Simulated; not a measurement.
# The cost of calculations on C4H6FNO2

C4H6FNO2 (SMILES CC(=O)C(F)C(N)=O) has 14 atoms, and is taken here as neutral and with spin multiplicity 1. A run at the CCSD(T)/def2-SVP level (142 basis functions) finished in 35 s, on 4 threads of an Arm Neoverse V2. Every run below took under a minute.

Neighbour distances include: C–F 1.36 Å, C–O 1.21 Å, C–N 1.35 Å, C–C 1.50 to 1.55 Å. Single points, computed with an electronic-structure code. Each one ran with 4 threads of an Arm Neoverse V2.
- PBE0 (def2-SVPD, 217 functions; also forces): 5.4 s; energy −460.28657 hartree, HOMO–LUMO gap 6.39 eV, dipole 2.74 D
- MP2 (def2-TZVPP, 332 functions; 8 frozen orbitals): 8.1 s; energy −460.34001 hartree, correlation energy −1.55810 hartree
- CCSD(T) (def2-SVP, 142 functions; 8 frozen orbitals): 35 s; energy −459.56218 hartree, correlation energy −1.32489 hartree

No ratio to PBE0/def2-SVPD is drawn for MP2/def2-TZVPP or CCSD(T)/def2-SVP, since the runs differ in settings.

Another geometry was used too. Neighbour distances include: C–F 1.37 Å, C–O 1.20 to 1.21 Å, C–N 1.34 Å, C–C 1.50 to 1.54 Å. Single point, run with an electronic-structure code. Settings: def2-SVP (142 functions); no search from other starts. r²SCAN-D4 took 1.8 s on 4 threads of an Arm Neoverse V2. Result: energy −460.51069 hartree.

The CCSD(T)/def2-SVP run was launched with `dft run input.yaml --threads 4 --pin off --max-ram 7830MiB --events-out events.jsonl --progress --plain --runs-dir runs`.

Times are wall-clock times, each measured once on a shared host, where other jobs can slow it. The program was a development build of December 2026, and later builds may differ in speed. Unless noted, its times include a search for a lower state from other starts. Results belong to these settings; their convergence is not shown here.
